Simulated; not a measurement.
# What HF and r²SCAN cost for C5H8BCl

C5H8BCl (SMILES C=C(C)BC(=C)Cl) has 15 atoms, and is taken here as neutral and with spin multiplicity 1. A run at the r²SCAN-D4/def2-SVP level (142 basis functions) took 1.9 s, on 4 threads of an Arm Neoverse V1.

Neighbour distances include: C–Cl 1.75 Å, C–C 1.33 to 1.51 Å, B–C 1.55 Å, C–H 1.08 to 1.09 Å. Single points, computed with an electronic-structure code. Hardware for each run: 4 threads of an Arm Neoverse V1.
- r²SCAN-D4 (def2-SVP, 142 functions; no search from other starts): 1.9 s; energy −679.87045 hartree
- HF (STO-3G, 47 functions): 0.18 s; energy −670.56483 hartree

No cost ratio is given, since the runs differ in settings.

The r²SCAN-D4/def2-SVP run was launched with `dft run input.yaml --threads 4 --pin off --max-ram 7830MiB --events-out events.jsonl --progress --plain --runs-dir runs`.

Times are wall-clock times, each measured once on a host shared with other jobs, which makes it rough. The times of the program are those of a development build of December 2026. Unless noted, its times include a search for a lower state from other starts. The results hold for the settings shown, and need not be converged.
